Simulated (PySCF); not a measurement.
# Timings for C6H8O2: mPW1PW91 and HSE06

C6H8O2 (SMILES COC=CC=CC=O) has 16 atoms, and is taken here as neutral and with spin multiplicity 1. An NMR calculation at the HSE06/cc-pVDZ level (152 basis functions) took 27 s in PySCF, on 1 thread of an Arm Neoverse V2. Every run below took under a minute.

Neighbour distances: C–O 1.21 to 1.41 Å, C–C 1.35 to 1.45 Å, C–H 1.08 to 1.11 Å. NMR calculations, run with PySCF 2.14.0 (with in-house routines). Settings: density fitting. Each one ran with 1 thread of an Arm Neoverse V2.
- HSE06 (cc-pVDZ, 152 functions): 27 s; mean C shielding 69.2 ppm, mean H shielding 25.76 ppm, HOMO–LUMO gap 3.78 eV
- mPW1PW91 (pcSseg-1, 176 functions; continuum solvent, methanol): 19 s; mean C shielding 48.2 ppm, mean H shielding 25.43 ppm, HOMO–LUMO gap 4.47 eV

No cost ratio is given, since the runs differ in settings.

Each time is the wall time of a single run on a shared host, where other jobs can slow it. The results hold for the settings shown, and need not be converged.
